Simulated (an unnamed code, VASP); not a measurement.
# Cd2SiS4 at 2 levels of theory: results, times and hardware

The system is a crystal of composition Cd2SiS4. A relaxation of cell and atoms at the r²SCAN+rVV10 level (7 atoms, 6×6×6 k mesh) finished in 1.9 min in the unnamed code, on 4 threads of an Arm Neoverse V1.

Starting cell: 7 atoms, space group I-4, edges of 6.615 Å, angles of 132°, 132° and 70.2°, 22.37 Å³ per atom. Relaxation of cell and atoms, computed with the unnamed code. Settings: plane waves to 500 eV with PAW; a 6×6×6 k mesh; no spin polarisation. r²SCAN+rVV10 took 1.9 min on 4 threads of an Arm Neoverse V1. Result: relaxed volume 22.65 Å³/atom, gap 2.51 eV.

The cell is the same as at the start above. Single point with forces, stress and fields on a grid, computed with VASP 6.6.1. Settings: plane waves to 500 eV with PAW (Cd, S, Si); a 6×6×6 k mesh; no spin polarisation; PBEsol. Result: gap 2.05 eV, pressure 0.2 GPa, largest force 0.050 eV/Å.

The r²SCAN+rVV10 run was launched with `dft run input.yaml --threads 4 --pin off --max-ram 4608MiB --backend cpu --events-out ev --progress --plain --runs-dir out`.

Each time is the wall time of a single run on a shared host, where other jobs can slow it. The times of the unnamed code are those of a development build of December 2026. Gaps are read on the k mesh, which can miss the band edges. The results hold for the settings shown, and need not be converged.
